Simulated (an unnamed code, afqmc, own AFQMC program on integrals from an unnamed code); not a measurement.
# Ge2H5O: results and run times by method

Ge2H5O (SMILES [GeH2][O][GeH3]) has 8 atoms, and is taken here as neutral and with spin multiplicity 2. A run at the AFQMC/HF/def2-TZVP level (157 basis functions) finished in afqmc, on one NVIDIA H100 GPU and 2 threads of an AMD EPYC 7R13 (Zen 3), building on an earlier run.

Neighbour distances: Ge–O 1.77 to 1.78 Å, Ge–H 1.53 to 1.56 Å. Single points, run with the unnamed code. Settings: unrestricted. Each run used 4 threads of an Arm Neoverse V2.

| Method | Basis | Energy (hartree) | Correlation energy (hartree) | Dipole (D) | Wall time | Notes |
| --- | --- | --- | --- | --- | --- | --- |
| LDA | def2-TZVPP (197 functions) | −4225.35002 | – | – | 1.1 s |  |
| revPBE-D4 | def2-TZVPP (197 functions) | −4231.91956 | – | – | 2.1 s |  |
| B97M-V | def2-TZVPP (197 functions) | −4231.45756 | – | – | 9.0 s |  |
| r²SCAN-D4 | def2-TZVPP (197 functions) | −4232.19917 | – | 0.87 | 6.0 s | also forces |
| HSE06-D4 | def2-TZVPP (197 functions) | −4231.64373 | – | – | 3.7 s |  |
| PBE0-D4 | def2-TZVPP (197 functions) | −4231.64674 | – | – | 3.5 s |  |
| r²SCAN0-D4 | def2-TZVPP (197 functions) | −4232.14906 | – | – | 6.5 s |  |
| PBE-QIDH | def2-TZVPP (197 functions) | −4230.97944 | – | – | 4.9 s | 19 frozen orbitals |
| MP2 | aug-pcseg-2 (279 functions) | −4229.18665 | −0.62497 | – | 25 s | 19 frozen orbitals; no search from other starts; also forces |
| RPA@PBE | def2-TZVPP (197 functions) | −4229.65518 | −1.19124 | – | 4.3 s | 19 frozen orbitals |
| CCSD(T) | def2-TZVPP (197 functions) | −4229.32748 | −0.78526 | – | 4.6 min | 19 frozen orbitals |

No ratio to LDA/def2-TZVPP is drawn for the higher levels, because of different settings or searches for a lower state.

Another geometry was used too. Neighbour distances: Ge–O 1.78 Å, Ge–H 1.54 to 1.56 Å. Single point, run with afqmc (an in-house AFQMC program). Settings: def2-TZVP (157 functions); unrestricted; 19 correlated electrons; integrals made beforehand; AFQMC/HF (phaseless, with the HF trial state; statistical error 1.53 millihartree) on one NVIDIA H100 GPU and 2 threads of an AMD EPYC 7R13 (Zen 3). Result: energy −4229.05522 hartree.

The AFQMC/HF/def2-TZVP run was launched with `afqmc ham --method phaseless --trial hf --walkers 600 --populations 10 --least-time 40 --time-step 0.005 --steps-per-block 20 --equilibration-blocks 112 --max-blocks 4000 --target-error 0.0013 --factor-cut 1e-05 --start spin_pure --seed 1546 --taylor-order 6`.

Each time is the wall time of a single run on a shared host, where other jobs can slow it. Other jobs may have used the GPU too. The times of the unnamed code are those of a development build of December 2026. Unless noted, its times include a search for a lower state from other starts. Results belong to these settings; their convergence is not shown here.
